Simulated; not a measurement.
How long does r²SCAN take for SrMgTl2?

The system is a crystal of composition SrMgTl2. A relaxation of cell and atoms at the r²SCAN level (4 atoms, 10×10×10 k mesh) took 60 s, on 1 thread of an Arm Neoverse V1. Every run below took under five minutes.

Starting cell: 4 atoms, space group Fm-3m, edges of 5.436 Å, angles of 60°, 28.39 Å³ per atom. Relaxations of cell and atoms, computed with an electronic-structure code. Settings: a 10×10×10 k mesh; no spin polarisation.

Method  Basis        Relaxed volume (Å³/atom)  Gap (eV)  Wall time  Hardware
PBE     PAW, 420 eV  29.30                     none      26 s       1 thread, Arm Neoverse V2
r²SCAN  PAW, 500 eV  28.31                     none      60 s       1 thread, Arm Neoverse V1

No ratio is drawn from the two times, since the runs differ in hardware and settings.

The r²SCAN run was launched with:
    dft run input.yaml --threads 1 --pin off --max-ram 2560MiB --backend cpu --events-out ev --progress --plain --runs-dir out

Each time is the wall time of a single run on a host shared with other jobs, which makes it rough. The program was a development build of December 2026, and later builds may differ in speed. The results hold for the settings shown, and need not be converged.
